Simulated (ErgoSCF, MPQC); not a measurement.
The cost of calculations on SbF2

SbF2 has 3 atoms, and is taken here with a charge of +1 and with spin multiplicity 1. A run at the BHLYP/STO-3G level (37 basis functions) took 2.1 s in MPQC, on 1 thread of an Arm Neoverse V2, building on an earlier run. Every run below took under ten seconds.

Neighbour distances: Sb–F 2.01 Å. Single point with forces, computed with MPQC 2.3.1. Settings: STO-3G (37 functions); started from an earlier run. BHLYP took 2.1 s on 1 thread of an Arm Neoverse V2. Result: energy −6450.08462 hartree, HOMO–LUMO gap 6.15 eV.

The geometry is the same as above. Single point, run with ErgoSCF 3.8. Settings: STO-3G (37 functions); unrestricted. KT1 took 7.8 s on 1 thread of an Arm Neoverse V2. Result: energy −6459.67258 hartree.

The BHLYP run was launched with:
    mpqc run.in > run.out

Each time is the wall time of a single run on a shared host, where other jobs can slow it. Results belong to these settings; their convergence is not shown here.
